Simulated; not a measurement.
# How long does B3LYP take for CH5AlClNO?

CH5AlClNO (SMILES [NH2][AlH][CH](O)Cl) has 10 atoms, and is taken here as neutral and with spin multiplicity 1. A geometry optimisation at the B3LYP/6-31G* level (93 basis functions) needed 2.1 min, on 1 thread of an Arm Neoverse V2. Every run below took under five minutes.

Neighbour distances at the start include: C–Cl 1.77 Å, Al–N 1.89 Å, Al–C 1.98 Å, C–O 1.36 Å. Geometry optimisations, run with an electronic-structure code.
- PBE-D4 (def2-SVP, 103 functions): 12 s on 4 threads of an Intel Xeon 6975P-C (Granite Rapids); energy −872.88264 hartree, dipole 4.06 D
- B3LYP (6-31G*, 93 functions): 2.1 min on 1 thread of an Arm Neoverse V2; energy −873.74562 hartree, dipole 4.95 D

No ratio is drawn from the two times, since the runs differ in hardware and settings.

The B3LYP/6-31G* run was launched with `dft run input.yaml --threads 1 --pin off --max-ram 2048MiB --backend cpu --events-out ev --progress --plain --runs-dir out`.

Each time is the wall time of a single run on a host shared with other jobs, which makes it rough. The times of the program are those of a development build of December 2026. Unless noted, its times include a search for a lower state from other starts. Results belong to these settings; their convergence is not shown here.
